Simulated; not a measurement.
# How long does HSE06 take for Ti18InC3H11O37?

The system is a slab of composition Ti18InC3H11O37. A run at the HSE06-D3(BJ) level (70 atoms, 3×2×1 k mesh) needed 40 s, on one NVIDIA H100 GPU and 4 threads of an AMD EPYC 7R13 (Zen 3). Every run below took under a minute.

Cell: 70 atoms, edges of 6.497, 8.877 and 24.527 Å, angles of 90°. Single points, run with an electronic-structure code. Settings: a 3×2×1 k mesh; no spin polarisation. Each run used one NVIDIA H100 GPU and 4 threads of an AMD EPYC 7R13 (Zen 3).

| Method | Basis | Gap (eV) | Largest force (eV/Å) | Wall time | Notes |
| --- | --- | --- | --- | --- | --- |
| PBE-D3(BJ) | PAW, 420 eV | 0.63 | 2.883 | 4.5 s | also forces |
| revPBE-D3(BJ) | PAW, 420 eV | 0.67 | 2.764 | 4.1 s | also forces |
| r²SCAN+rVV10 | PAW, 500 eV | 0.75 | 3.135 | 16 s | also forces |
| HSE06-D3(BJ) | PAW, 420 eV | 1.61 | – | 40 s |  |

No ratio to PBE-D3(BJ) is drawn for r²SCAN+rVV10 or HSE06-D3(BJ), since the runs differ in settings. From PBE-D3(BJ) to HSE06-D3(BJ) the gap goes from 0.63 to 1.61 eV. The forces show that the atoms are well away from equilibrium.

Each time is the wall time of a single run on a shared host, where other jobs can slow it. Other jobs may have used the GPU too. The times of the program are those of a development build of December 2026. Gaps lie between the cell's highest filled and lowest empty level on the k mesh. The results hold for the settings shown, and need not be converged.
